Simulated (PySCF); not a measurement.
# Timings for C6H16N: KT2 and PBE0

C6H16N (SMILES CCC(C)(C)C[NH3+]) has 23 atoms, and is taken here with a charge of +1 and with spin multiplicity 1. A TDDFT calculation at the PBE0/def2-SVPD level (268 basis functions) took 62 s in PySCF, on 1 thread of an Arm Neoverse V1. Every run below took under five minutes.

Neighbour distances: C–N 1.49 Å, C–C 1.53 to 1.54 Å, N–H 1.03 Å, C–H 1.09 Å. TDDFT calculations with polarisability, computed with PySCF 2.14.0 (with in-house routines). Settings: density fitting. Each one ran with 1 thread of an Arm Neoverse V1.
- KT2 (6-31G*, 130 functions; 3 singlets; also fields on a grid): 33 s; lowest singlet excitation 6.55 eV, HOMO–LUMO gap 6.53 eV
- PBE0 (def2-SVPD, 268 functions; 6 singlets and 2 triplets): 62 s; lowest singlet excitation 7.47 eV, HOMO–LUMO gap 8.50 eV

No ratio is drawn from the two times, since the runs differ in settings.

Each time is the wall time of a single run on a shared host, where other jobs can slow it. The results hold for the settings shown, and need not be converged.
